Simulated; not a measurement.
# C3H5Ga: results and run times by method

C3H5Ga has 9 atoms, and is taken here as neutral and with spin multiplicity 1. A run at the CCSD(T)/def2-SVP level (99 basis functions) needed 8.4 s, on 2 threads of an Intel Xeon at 2.7 GHz.

Neighbour distances: Ga–C 2.02 Å, C–C 1.35 to 1.49 Å, C–H 1.10 to 1.11 Å. Single points, computed with an electronic-structure code. Each one ran with 2 threads of an Intel Xeon at 2.7 GHz.
- PBE0 (def2-TZVPD, 210 functions; also forces): 6.3 s; energy −2041.78064 hartree, HOMO–LUMO gap 4.38 eV, dipole 1.11 D
- MP2 (def2-TZVPP, 211 functions; 12 frozen orbitals): 6.3 s; energy −2040.46826 hartree, correlation energy −0.69879 hartree
- CCSD(T) (def2-SVP, 99 functions; 12 frozen orbitals): 8.4 s; energy −2040.05011 hartree, correlation energy −0.65707 hartree

No ratio to PBE0/def2-TZVPD is drawn for MP2/def2-TZVPP or CCSD(T)/def2-SVP, since the runs differ in settings.

Another geometry was used too. Neighbour distances: Ga–C 2.12 Å, C–C 1.34 to 1.51 Å, C–H 1.09 to 1.10 Å. Single point, run with an electronic-structure code. Settings: def2-SVP (99 functions); no search from other starts. r²SCAN-D4 took 2.1 s on 2 threads of an Intel Xeon at 2.7 GHz. Result: energy −2041.71484 hartree.

The CCSD(T)/def2-SVP run was launched with `dft run input.yaml --threads 2 --pin off --max-ram 4350MiB --events-out events.jsonl --progress --plain --runs-dir runs`.

Times are wall-clock times, each measured once on a shared host, where other jobs can slow it. The program was a development build of December 2026, and later builds may differ in speed. Unless noted, its times include a search for a lower state from other starts. Results belong to these settings; their convergence is not shown here.
